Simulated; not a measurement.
# SiH2SO2: results and run times by method

SiH2SO2 has 6 atoms, and is taken here as neutral and with spin multiplicity 1. A run at the CCSD(T)/def2-TZVPP level (174 basis functions) took 39 s, on 2 threads of an Arm Neoverse V2. Every run below took under a minute.

Neighbour distances include: Si–S 2.06 Å, S–O 1.80 Å, Si–O 1.62 to 1.64 Å, Si–H 1.47 Å. Single points, run with an electronic-structure code. Settings: def2-TZVPP (174 functions). Hardware for each run: 2 threads of an Arm Neoverse V2.

| Method | Energy (hartree) | Correlation energy (hartree) | HOMO–LUMO gap (eV) | Wall time | Notes |
| --- | --- | --- | --- | --- | --- |
| PBE-D4 | −839.01364 | – | – | 1.6 s |  |
| r²SCAN-D4 | −839.35858 | – | – | 4.0 s |  |
| B3LYP-D4 | −839.52382 | – | – | 2.7 s |  |
| PBE0-D4 | −839.06353 | – | 5.07 | 2.4 s |  |
| ωB97M-V | −839.40292 | – | – | 9.0 s |  |
| CCSD(T) | −838.30879 | −0.81448 | – | 39 s | 12 frozen orbitals |

On like hardware and at like settings, r²SCAN-D4 took about 2.5 times as long as PBE-D4, ωB97M-V about 5.6 times and CCSD(T) about 24 times.

The CCSD(T) run was launched with `dft run in.yaml --threads 2 --pin off --events-out ev --progress --plain --max-ram 4352MiB`.

Each time is the wall time of a single run on a host shared with other jobs, which makes it rough. The program was a development build of December 2026, and later builds may differ in speed. Unless noted, its times include a search for a lower state from other starts. The results hold for the settings shown, and need not be converged.
